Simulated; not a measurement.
AlN2H5Cl: results and run times by method

AlN2H5Cl has 9 atoms, and is taken here as neutral and with spin multiplicity 2. A geometry optimisation at the B3LYP-D4/def2-SVP level (89 basis functions) finished in 82 s, on 2 threads of an Intel Xeon Platinum 8488C (Sapphire Rapids).

Neighbour distances at the start: Al–N 1.78 to 1.79 Å, Cl–H 1.34 Å, N–H 1.02 Å. No bond of normal length joins AlN2H4 and HCl, which come within 2.76 Å. Geometry optimisation, computed with an electronic-structure code. Settings: def2-SVP (89 functions); unrestricted. B3LYP-D4 took 82 s on 2 threads of an Intel Xeon Platinum 8488C (Sapphire Rapids). Result: energy −814.90726 hartree, dipole 2.57 D.

Neighbour distances at the start: Al–N 1.80 to 1.82 Å, Cl–H 1.36 Å, N–H 1.02 to 1.03 Å. No bond of normal length joins AlN2H4 and HCl, which come within 2.66 Å. Geometry optimisation, run with an electronic-structure code. Settings: def2-SVP (89 functions); unrestricted. PBE-D4 took 28 s on 2 threads of an Intel Xeon 6975P-C (Granite Rapids). Result: energy −814.47262 hartree, dipole 4.78 D.

The B3LYP-D4 run was launched with:
    dft run input.yaml --threads 2 --pin off --max-ram 3072MiB --backend cpu --events-out ev --progress --plain --runs-dir out

Times are wall-clock times, each measured once on a shared host, where other jobs can slow it. The times of the program are those of a development build of December 2026. Unless noted, its times include a search for a lower state from other starts. The results hold for the settings shown, and need not be converged.
